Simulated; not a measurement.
Timings for C5H5Cu: LDA, CCSD(T) and more

C5H5Cu (SMILES [CH]12[CH]3[CH]4[CH]5[CH]1[Cu]2345) has 11 atoms, and is taken here as neutral and with spin multiplicity 1. A run at the CCSD(T)/def2-TZVPP level (289 basis functions) needed 6.7 min, on 4 threads of an Arm Neoverse V1.

Neighbour distances: Cu–C 2.19 Å, C–C 1.42 Å, C–H 1.08 Å. Single points, computed with an electronic-structure code. Each one ran with 4 threads of an Arm Neoverse V1.

Method     Basis                       Energy (hartree)  Correlation energy (hartree)  HOMO–LUMO gap (eV)  Dipole (D)  Wall time  Notes
LDA        def2-TZVPP (289 functions)  −1829.55737       –                             1.41                –           2.9 s
revPBE-D4  def2-TZVPP (289 functions)  −1833.97814       –                             1.40                –           4.7 s
B97M-V     def2-TZVPP (289 functions)  −1833.77100       –                             1.56                –           16 s
r²SCAN-D4  def2-TZVPP (289 functions)  −1833.97431       –                             1.77                2.48        9.0 s      also forces
HSE06-D4   def2-TZVPP (289 functions)  −1833.61708       –                             2.81                –           6.5 s
LC-ωPBE    def2-TZVPP (289 functions)  −1833.75469       –                             8.11                –           4.6 s
PBE0-D4    def2-TZVPP (289 functions)  −1833.63182       –                             3.57                –           5.5 s
PBE-QIDH   def2-TZVPP (289 functions)  −1833.34284       –                             –                   –           11 s       14 frozen orbitals
MP2        def2-QZVPP (535 functions)  −1832.66977       −1.41255                      –                   –           49 s       14 frozen orbitals
RPA@PBE    def2-TZVPP (289 functions)  −1833.03194       −1.90421                      –                   –           13 s       14 frozen orbitals
CCSD(T)    def2-TZVPP (289 functions)  −1832.54738       −1.33809                      –                   –           6.7 min    14 frozen orbitals

At the same numerical settings on the same kind of machine, PBE-QIDH/def2-TZVPP took about 3.6 times as long as LDA/def2-TZVPP, RPA@PBE/def2-TZVPP about 4.3 times and CCSD(T)/def2-TZVPP about 140 times. No ratio to LDA/def2-TZVPP is drawn for r²SCAN-D4/def2-TZVPP or MP2/def2-QZVPP, since the runs differ in settings.

The CCSD(T)/def2-TZVPP run was launched with:
    dft run in.yaml --threads 4 --pin off --events-out ev --progress --plain --max-ram 10444MiB

Times are wall-clock times, each measured once on a host shared with other jobs, which makes it rough. The times of the program are those of a development build of December 2026. Unless noted, its times include a search for a lower state from other starts. Results belong to these settings; their convergence is not shown here.
